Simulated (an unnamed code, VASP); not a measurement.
# Timings for SnSi14C16: PBE and more

The system is a supercell of composition SnSi14C16 with a charge of −2 per cell.

Cell: 31 atoms, edges of 6.188, 6.188 and 10.129 Å, angles of 90°, 90° and 120°, 10.83 Å³ per atom. Single points with forces, computed with the unnamed code. Settings: no spin polarisation. Each one ran with 8 threads of an Intel Xeon Platinum 8259CL (Cascade Lake).
- LDA (plane waves to 420 eV with PAW (an earlier set); 1×1×1 shifted mesh): 1.5 s; gap 0.20 eV, largest force 0.219 eV/Å
- PBE (plane waves to 420 eV with PAW (an earlier set); 2×2×2 shifted mesh): 4.2 s; gap 0.01 eV, largest force 0.975 eV/Å
- r²SCAN (plane waves to 500 eV with PAW (an earlier set); 1×1×1 shifted mesh): 3.8 s; gap 0.25 eV, largest force 0.315 eV/Å

No ratio to PBE is drawn for r²SCAN, since the runs differ in settings.

Cell: 31 atoms, edges of 6.188, 6.188 and 10.129 Å, angles of 90°, 90° and 120°, 10.83 Å³ per atom. Its atoms' positions may differ from those above. Single point with forces, stress and fields on a grid, run with VASP 6.6.1. Settings: plane waves to 580 eV with PAW (C, Si, Sn_d); a 1×1×1 k mesh; no spin polarisation; r²SCANh (PRECFOCK = Fast) with 1 MPI rank on an Intel Xeon 6975P-C (Granite Rapids). Result: largest force 0.906 eV/Å.

The forces show that the atoms are well away from equilibrium. r²SCANh includes a first step with PBE.

Each step of the r²SCANh run was launched with `mpirun -np 1 vasp_gam > vasp.out`.

Times are wall-clock times, each measured once on a shared host, where other jobs can slow it. The unnamed code was a development build of December 2026, and later builds may differ in speed. Gaps lie between the cell's highest filled and lowest empty level on the k mesh. The 1×1×1 mesh is coarse, and a denser one would cost more. The results hold for the settings shown, and need not be converged.
